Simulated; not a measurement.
CH3SSe at 6 levels of theory: results, times and hardware

CH3SSe (SMILES C[Se][S-]) has 6 atoms, and is taken here with a charge of −1 and with spin multiplicity 1. A run at the CCSD(T)/def2-TZVPPD level (196 basis functions) took 42 s, on 2 threads of an Intel Xeon at 2.3 GHz.

Neighbour distances: Se–S 2.19 Å, C–Se 1.96 Å, C–H 1.09 Å. Single points, computed with an electronic-structure code. Settings: def2-TZVPPD (196 functions). Each run used 2 threads of an Intel Xeon at 2.3 GHz.

Method     Energy (hartree)  Correlation energy (hartree)  HOMO–LUMO gap (eV)  Wall time  Notes
PBE-D4     −2839.16173       –                             –                   1.7 s
r²SCAN-D4  −2839.67770       –                             –                   3.9 s
B3LYP-D4   −2839.80847       –                             –                   3.7 s
PBE0-D4    −2839.27308       –                             3.29                3.3 s
ωB97M-V    −2839.55954       –                             –                   8.0 s
CCSD(T)    −2837.74738       −0.69870                      –                   42 s       15 frozen orbitals

With matching settings and hardware, r²SCAN-D4 took about 2.3 times as long as PBE-D4, ωB97M-V about 4.7 times and CCSD(T) about 24 times. The highest filled level lies above zero in at least one run, where the extra charge is then held only by the finite basis.

The CCSD(T) run was launched with:
    dft run in.yaml --threads 2 --pin off --events-out ev --progress --plain --max-ram 4352MiB

Each time is the wall time of a single run on a host shared with other jobs, which makes it rough. The times of the program are those of a development build of December 2026. Unless noted, its times include a search for a lower state from other starts. Results belong to these settings; their convergence is not shown here.
